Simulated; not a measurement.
# Timings for ZnHO: PBE and B3LYP

ZnHO (SMILES [O][ZnH]) has 3 atoms, and is taken here as neutral and with spin multiplicity 2. A geometry optimisation at the B3LYP-D4/def2-TZVP level (85 basis functions) needed 2.7 min, on 1 thread of an Arm Neoverse V1. Every run below took under five minutes.

Neighbour distances at the start: Zn–O 1.81 Å, Zn–H 1.52 Å. Geometry optimisations, computed with an electronic-structure code. Settings: unrestricted. Each one ran with 1 thread of an Arm Neoverse V1.
- PBE-D4 (def2-SVP, 50 functions): 73 s; energy −1854.45289 hartree, dipole 1.63 D
- B3LYP-D4 (def2-SVP, 50 functions): 73 s; energy −1854.86168 hartree, dipole 1.77 D
- B3LYP-D4 (def2-TZVP, 85 functions): 2.7 min; energy −1855.22466 hartree, dipole 1.84 D

No ratio to PBE-D4/def2-SVP is drawn for B3LYP-D4/def2-SVP or B3LYP-D4/def2-TZVP, because of different settings or possibly different numbers of steps.

The B3LYP-D4/def2-TZVP run was launched with `dft run input.yaml --threads 1 --pin off --max-ram 2560MiB --backend cpu --events-out ev --progress --plain --runs-dir out`.

Times are wall-clock times, each measured once on a host shared with other jobs, which makes it rough. The times of the program are those of a development build of December 2026. Unless noted, its times include a search for a lower state from other starts. Results belong to these settings; their convergence is not shown here.
